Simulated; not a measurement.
GeSiH3Cl2F: results and run times by method

GeSiH3Cl2F has 8 atoms, and is taken here as neutral and with spin multiplicity 1. A run at the r²SCAN-D4/def2-SVP level (115 basis functions) took 3.0 s, on 2 threads of an Intel Xeon Platinum 8259CL (Cascade Lake). Every run below took under ten seconds.

Neighbour distances include: Ge–Cl 2.19 to 2.73 Å, Ge–Si 2.47 Å, Si–F 1.66 Å, Cl–H 1.28 Å. Single points, computed with an electronic-structure code. Each run used 2 threads of an Intel Xeon Platinum 8259CL (Cascade Lake).

Method     Basis                     Energy (hartree)  HOMO–LUMO gap (eV)  Wall time  Notes
r²SCAN-D4  def2-SVP (115 functions)  −3387.77017       2.72                3.0 s      no search from other starts
HF         STO-3G (53 functions)     −3346.30988       –                   0.53 s

No cost ratio is given, since the runs differ in settings.

The r²SCAN-D4/def2-SVP run was launched with:
    dft run input.yaml --threads 2 --pin off --max-ram 4350MiB --events-out events.jsonl --progress --plain --runs-dir runs

Each time is the wall time of a single run on a host shared with other jobs, which makes it rough. The program was a development build of December 2026, and later builds may differ in speed. Unless noted, its times include a search for a lower state from other starts. The results hold for the settings shown, and need not be converged.
